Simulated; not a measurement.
Pb2SnS3 at 2 levels of theory: results, times and hardware

The system is a crystal of composition Pb2SnS3. A run at the r²SCAN level (12 atoms, 6×4×4 k mesh) needed 5.3 min, on 4 threads of an Intel Xeon at 2.5 GHz (Skylake/Cascade Lake). Every run below took under ten minutes.

Cell: 12 atoms, space group Amm2, edges of 4.227, 8.704 and 8.704 Å, angles of 92°, 90° and 90°, 26.67 Å³ per atom. Single points with forces and stress, computed with an electronic-structure code. Settings: no spin polarisation. Each one ran with 4 threads of an Intel Xeon at 2.5 GHz (Skylake/Cascade Lake).

Method  Basis        k mesh  Gap (eV)  Pressure (GPa)  Largest force (eV/Å)  Wall time  Notes
PBE     PAW, 420 eV  4×2×2   0.81      0.1             0.026                 9.5 s
r²SCAN  PAW, 500 eV  6×4×4   1.02      −1.1            0.191                 5.3 min    also bands on a path, DOS and populations

No ratio is drawn from the two times, since the runs differ in settings.

The r²SCAN run was launched with:
    dft run input.yaml --threads 4 --pin off --max-ram 8192MiB --backend cpu --events-out ev --progress --plain --runs-dir out

Each time is the wall time of a single run on a host shared with other jobs, which makes it rough. The times of the program are those of a development build of December 2026. Gaps are read on the k mesh, which can miss the band edges. Results belong to these settings; their convergence is not shown here.
